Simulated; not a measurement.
# The cost of calculations on C2H7AlOS

C2H7AlOS has 12 atoms, and is taken here as neutral and with spin multiplicity 1. A run at the CCSD(T)/def2-SVP level (113 basis functions) finished in 17 s, on 2 threads of an Intel Xeon at 2.5 GHz (Skylake/Cascade Lake). Every run below took under a minute.

Neighbour distances include: Al–S 2.74 Å, C–S 1.88 Å, Al–O 1.72 Å, Al–C 1.95 to 1.96 Å. Single points, computed with an electronic-structure code. Each one ran with 2 threads of an Intel Xeon at 2.5 GHz (Skylake/Cascade Lake).
- MP2 (def2-TZVPP, 275 functions; 13 frozen orbitals): 14 s; energy −795.13324 hartree, correlation energy −0.85566 hartree
- CCSD(T) (def2-SVP, 113 functions; 13 frozen orbitals): 17 s; energy −794.61607 hartree, correlation energy −0.74809 hartree

No ratio is drawn from the two times, since the runs differ in settings.

Another geometry was used too. Neighbour distances include: Al–S 2.55 Å, C–S 1.88 Å, Al–O 1.64 Å, Al–C 1.99 to 2.01 Å. Single point, run with an electronic-structure code. Settings: def2-SVP (113 functions); no search from other starts. r²SCAN-D4 took 4.2 s on 2 threads of an Intel Xeon at 2.5 GHz (Skylake/Cascade Lake). Result: energy −795.87147 hartree, HOMO–LUMO gap 5.45 eV.

The CCSD(T)/def2-SVP run was launched with `dft run input.yaml --threads 2 --pin off --max-ram 5220MiB --events-out events.jsonl --progress --plain --runs-dir runs`.

Times are wall-clock times, each measured once on a shared host, where other jobs can slow it. The program was a development build of December 2026, and later builds may differ in speed. Unless noted, its times include a search for a lower state from other starts. Results belong to these settings; their convergence is not shown here.
